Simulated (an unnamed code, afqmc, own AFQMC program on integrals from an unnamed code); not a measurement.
# CH4BClO at 9 levels of theory: results, times and hardware

CH4BClO has 8 atoms, and is taken here as neutral and with spin multiplicity 1. A run at the AFQMC/CISD/def2-TZVP level (154 basis functions) finished in afqmc, on one NVIDIA H100 GPU and 2 threads of an AMD EPYC 7R13 (Zen 3), building on an earlier run.

Neighbour distances include: B–Cl 1.76 Å, C–O 1.41 Å, B–O 1.33 Å, C–H 1.10 Å. Single points, computed with the unnamed code.

| Method | Basis | Energy (hartree) | Correlation energy (hartree) | Wall time | Hardware | Notes |
| --- | --- | --- | --- | --- | --- | --- |
| PBE | def2-TZVP (154 functions) | −600.56212 | – | 3.8 s | 1 thread, AMD EPYC 7R13 (Zen 3) | unrestricted |
| r²SCAN | def2-TZVP (154 functions) | −600.81984 | – | 7.0 s | 1 thread, AMD EPYC 7R13 (Zen 3) | unrestricted |
| HF | def2-TZVP (154 functions) | −599.39349 | – | 14 s | 1 × NVIDIA H100 + 1 thread, AMD EPYC 7R13 (Zen 3) | unrestricted |
| B3LYP | def2-TZVP (154 functions) | −600.95585 | – | 5.0 s | 1 thread, AMD EPYC 7R13 (Zen 3) | unrestricted |
| PBE0 | def2-TZVP (154 functions) | −600.61277 | – | 5.5 s | 1 thread, AMD EPYC 7R13 (Zen 3) | unrestricted |
| ωB97M-V | def2-TZVP (154 functions) | −600.84846 | – | 15 s | 1 thread, AMD EPYC 7R13 (Zen 3) | unrestricted |
| B2PLYP | def2-TZVP (154 functions) | −600.68582 | – | 7.5 s | 1 thread, AMD EPYC 7R13 (Zen 3) | 8 frozen orbitals; unrestricted |
| CCSD(T) | def2-TZVPP (191 functions) | −600.15942 | −0.76468 | 5.5 s | 1 × NVIDIA H100 + 1 thread, AMD EPYC 7R13 (Zen 3) | 8 frozen orbitals |
| CCSD(T) | def2-QZVPP (361 functions) | −600.23205 | −0.81776 | 12 s | 1 × NVIDIA H100 + 1 thread, AMD EPYC 7R13 (Zen 3) | 8 frozen orbitals |

No ratio to PBE/def2-TZVP is drawn for the higher levels, because of different hardware or settings or searches for a lower state.

The geometry is the same as above. Single point, run with afqmc (an in-house AFQMC program). Settings: def2-TZVP (154 functions); 24 correlated electrons; integrals made beforehand. AFQMC/CISD (phaseless, with the CISD trial state; statistical error 0.56 millihartree) result: energy −600.14774 hartree.

Neighbour distances at the start include: B–Cl 1.79 Å, C–O 1.34 Å, B–O 1.49 Å, C–H 1.13 to 1.17 Å. Geometry optimisation, computed with the unnamed code. Settings: def2-SVP (80 functions). PBE0 took 24 s on one NVIDIA H100 GPU and 1 thread of an AMD EPYC 7R13 (Zen 3). Result: energy −600.29747 hartree, dipole 2.70 D.

The AFQMC/CISD/def2-TZVP run was launched with `afqmc ham --method phaseless --trial cisd --walkers 900 --populations 20 --least-time 60 --time-step 0.005 --steps-per-block 50 --equilibration-blocks 28 --max-blocks 4000 --target-error 0.0003 --factor-cut 1e-05 --seed 7619 --release-times 0.21,0.42,0.63,0.9 --release-step 0.03 --release-every 5 --taylor-order 6`.

Times are wall-clock times, each measured once on a shared host, where other jobs can slow it. Other jobs may have used the GPU too. The unnamed code was a development build of December 2026, and later builds may differ in speed. Unless noted, its times include a search for a lower state from other starts. Results belong to these settings; their convergence is not shown here.
